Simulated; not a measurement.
# How long does r²SCAN take for BGeNH5OCl?

BGeNH5OCl (SMILES OB[NH][GeH2][Cl]) has 10 atoms, and is taken here as neutral and with spin multiplicity 1. A run at the r²SCAN-D4/def2-SVP level (117 basis functions) needed 2.8 s, on 2 threads of an Intel Xeon Platinum 8259CL (Cascade Lake). Every run below took under ten seconds.

Neighbour distances include: Ge–Cl 2.09 Å, Ge–N 1.82 Å, B–O 1.34 Å, B–N 1.42 Å. Single points, computed with an electronic-structure code. Hardware for each run: 2 threads of an Intel Xeon Platinum 8259CL (Cascade Lake).

| Method | Basis | Energy (hartree) | HOMO–LUMO gap (eV) | Wall time | Notes |
| --- | --- | --- | --- | --- | --- |
| r²SCAN-D4 | def2-SVP (117 functions) | −2694.52903 | 6.06 | 2.8 s | no search from other starts |
| HF | STO-3G (47 functions) | −2661.38011 | – | 0.44 s |  |

No cost ratio is given, since the runs differ in settings.

The r²SCAN-D4/def2-SVP run was launched with `dft run input.yaml --threads 2 --pin off --max-ram 4350MiB --events-out events.jsonl --progress --plain --runs-dir runs`.

Times are wall-clock times, each measured once on a shared host, where other jobs can slow it. The times of the program are those of a development build of December 2026. Unless noted, its times include a search for a lower state from other starts. Results belong to these settings; their convergence is not shown here.
